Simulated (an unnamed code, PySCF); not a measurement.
# How long does CCSD(T) take for C2H3O?

C2H3O has 6 atoms, and is taken here with a charge of +1 and with spin multiplicity 1. A run at the CCSD(T)/def2-TZVPP level (135 basis functions) took 8.0 s in the unnamed code, on 2 threads of an Arm Neoverse V2.

Neighbour distances: C–O 1.22 Å, C–C 1.27 Å, O–H 0.99 Å, C–H 1.09 Å. Single points, run with the unnamed code. Settings: def2-TZVPP (135 functions). Each one ran with 2 threads of an Arm Neoverse V2.

| Method | Energy (hartree) | Correlation energy (hartree) | HOMO–LUMO gap (eV) | Wall time | Notes |
| --- | --- | --- | --- | --- | --- |
| PBE-D4 | −152.74885 | – | – | 0.80 s |  |
| r²SCAN-D4 | −152.84049 | – | – | 1.7 s |  |
| B3LYP-D4 | −152.93109 | – | – | 1.1 s |  |
| PBE0-D4 | −152.74907 | – | 6.66 | 1.1 s |  |
| ωB97M-V | −152.86761 | – | – | 3.3 s |  |
| CCSD(T) | −152.62053 | −0.56372 | – | 8.0 s | 3 frozen orbitals |

On like hardware and at like settings, ωB97M-V took about 1.9 times as long as r²SCAN-D4, and CCSD(T) about 4.7 times.

Another geometry was used too. Neighbour distances: C–O 1.22 Å, C–C 1.28 Å, O–H 0.99 Å, C–H 1.10 Å. Single points, computed with PySCF 2.14.0 (with in-house routines). Settings: def2-TZVP (111 functions); density fitting. Each one ran with 1 thread of an Arm Neoverse V1.

| Method | Energy (hartree) | HOMO–LUMO gap (eV) |
| --- | --- | --- |
| PBE-D3(BJ) | −152.74782 | 4.09 |
| r²SCAN-D3(BJ) | −152.83833 | 4.63 |
| HF | −152.05360 | 14.15 |
| B3LYP-D3(BJ) | −152.93007 | 6.07 |

No ratio to PBE-D3(BJ) is drawn for r²SCAN-D3(BJ) or B3LYP-D3(BJ), because of different settings or a very short run.

The CCSD(T)/def2-TZVPP run was launched with `dft run in.yaml --threads 2 --pin off --events-out ev --progress --plain --max-ram 4352MiB`.

Times are wall-clock times, each measured once on a host shared with other jobs, which makes it rough. The times of the unnamed code are those of a development build of December 2026. Unless noted, its times include a search for a lower state from other starts. The results hold for the settings shown, and need not be converged.
